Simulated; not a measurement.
# The cost of calculations on C2H4FNO

C2H4FNO (SMILES OCN=CF) has 9 atoms, and is taken here as neutral and with spin multiplicity 1. A run at the CCSD(T)/def2-TZVPP level (211 basis functions) finished in 2.7 min, on 2 threads of an Arm Neoverse V1. Every run below took under five minutes.

Neighbour distances include: C–F 1.35 Å, C–O 1.39 Å, C–N 1.24 to 1.44 Å, O–H 0.96 Å. Single points, run with an electronic-structure code. Hardware for each run: 2 threads of an Arm Neoverse V1.

| Method | Basis | Energy (hartree) | Correlation energy (hartree) | HOMO–LUMO gap (eV) | Dipole (D) | Wall time | Notes |
| --- | --- | --- | --- | --- | --- | --- | --- |
| LDA | def2-TZVPP (211 functions) | −306.21079 | – | 4.99 | – | 1.4 s |  |
| revPBE-D4 | def2-TZVPP (211 functions) | −308.46607 | – | 5.16 | – | 2.5 s |  |
| B97M-V | def2-TZVPP (211 functions) | −308.47193 | – | 5.93 | – | 11 s |  |
| r²SCAN-D4 | def2-TZVPP (211 functions) | −308.38859 | – | 5.71 | 1.66 | 6.5 s | also forces |
| HSE06-D4 | def2-TZVPP (211 functions) | −308.20007 | – | 7.09 | – | 3.6 s |  |
| PBE0-D4 | def2-TZVPP (211 functions) | −308.21468 | – | 7.89 | – | 3.4 s |  |
| r²SCANh-D4 | def2-TZVPP (211 functions) | −308.37039 | – | 6.74 | – | 6.0 s |  |
| PBE-QIDH | def2-TZVPP (211 functions) | −308.16523 | – | – | – | 7.0 s | 5 frozen orbitals |
| MP2 | def2-QZVPP (405 functions) | −308.02303 | −1.09142 | – | – | 25 s | 5 frozen orbitals |
| RPA@PBE | def2-TZVPP (211 functions) | −308.42935 | −1.57093 | – | – | 7.0 s | 5 frozen orbitals |
| CCSD(T) | def2-TZVPP (211 functions) | −307.98988 | −1.07217 | – | – | 2.7 min | 5 frozen orbitals |

On like hardware and at like settings, PBE-QIDH/def2-TZVPP took about 4.8 times as long as LDA/def2-TZVPP, RPA@PBE/def2-TZVPP about 4.8 times and CCSD(T)/def2-TZVPP about 110 times. No ratio to LDA/def2-TZVPP is drawn for r²SCAN-D4/def2-TZVPP or MP2/def2-QZVPP, since the runs differ in settings.

The CCSD(T)/def2-TZVPP run was launched with `dft run in.yaml --threads 2 --pin off --events-out ev --progress --plain --max-ram 4352MiB`.

Each time is the wall time of a single run on a shared host, where other jobs can slow it. The program was a development build of December 2026, and later builds may differ in speed. Unless noted, its times include a search for a lower state from other starts. The results hold for the settings shown, and need not be converged.
